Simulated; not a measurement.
# C3H4BeO: results and run times by method

C3H4BeO has 9 atoms, and is taken here as neutral and with spin multiplicity 1. A run at the r²SCAN-D4/def2-SVP level (85 basis functions) took 2.3 s, on 1 thread of an Arm Neoverse V1. Every run below took under ten seconds.

Neighbour distances include: C–O 1.23 Å, C–C 1.35 to 1.42 Å, Be–O 1.65 Å, Be–C 1.76 Å. Single points, run with an electronic-structure code. Hardware for each run: 1 thread of an Arm Neoverse V1.
- r²SCAN-D4 (def2-SVP, 85 functions; no search from other starts): 2.3 s; energy −206.37728 hartree
- HF (STO-3G, 29 functions): 0.18 s; energy −202.79543 hartree

No ratio is drawn from the two times, since the runs differ in settings.

The r²SCAN-D4/def2-SVP run was launched with `dft run input.yaml --threads 1 --pin off --max-ram 2610MiB --events-out events.jsonl --progress --plain --runs-dir runs`.

Times are wall-clock times, each measured once on a shared host, where other jobs can slow it. The times of the program are those of a development build of December 2026. Unless noted, its times include a search for a lower state from other starts. The results hold for the settings shown, and need not be converged.
